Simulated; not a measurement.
# What HF and r²SCAN cost for AlN2H3S

AlN2H3S has 7 atoms, and is taken here as neutral and with spin multiplicity 1. A run at the r²SCAN-D4/def2-SVP level (79 basis functions) needed 1.0 s, on 2 threads of an Arm Neoverse V2. Every run below took under ten seconds.

Neighbour distances include: Al–S 2.45 Å, N–S 1.49 to 1.61 Å, Al–N 1.92 to 1.97 Å, Al–H 1.54 Å. Single points, run with an electronic-structure code. Each one ran with 2 threads of an Arm Neoverse V2.
- r²SCAN-D4 (def2-SVP, 79 functions; no search from other starts): 1.0 s; energy −751.48651 hartree
- HF (STO-3G, 31 functions): 0.10 s; energy −741.30170 hartree

No cost ratio is given, since the runs differ in settings.

The r²SCAN-D4/def2-SVP run was launched with `dft run input.yaml --threads 2 --pin off --max-ram 4350MiB --events-out events.jsonl --progress --plain --runs-dir runs`.

Each time is the wall time of a single run on a shared host, where other jobs can slow it. The times of the program are those of a development build of December 2026. Unless noted, its times include a search for a lower state from other starts. The results hold for the settings shown, and need not be converged.
